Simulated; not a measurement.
# C3HClFN2: results and run times by method

C3HClFN2 (SMILES Fc1[n-]ncc1Cl) has 8 atoms, and is taken here with a charge of −1 and with spin multiplicity 1. A run at the r²SCAN-D4/def2-SVPD level (158 basis functions) needed 1.6 s, on 4 threads of an Arm Neoverse V2. Every run below took under ten seconds.

Neighbour distances include: C–Cl 1.74 Å, C–F 1.36 Å, N–N 1.34 Å, C–N 1.32 to 1.33 Å. Single points, run with an electronic-structure code. Each one ran with 4 threads of an Arm Neoverse V2.
- r²SCAN-D4 (def2-SVPD, 158 functions; no search from other starts): 1.6 s; energy −783.92331 hartree
- HF (STO-3G, 40 functions): 0.12 s; energy −772.76406 hartree

No ratio is drawn from the two times, since the runs differ in settings.

The r²SCAN-D4/def2-SVPD run was launched with `dft run input.yaml --threads 4 --pin off --max-ram 7830MiB --events-out events.jsonl --progress --plain --runs-dir runs`.

Times are wall-clock times, each measured once on a shared host, where other jobs can slow it. The program was a development build of December 2026, and later builds may differ in speed. Unless noted, its times include a search for a lower state from other starts. The results hold for the settings shown, and need not be converged.
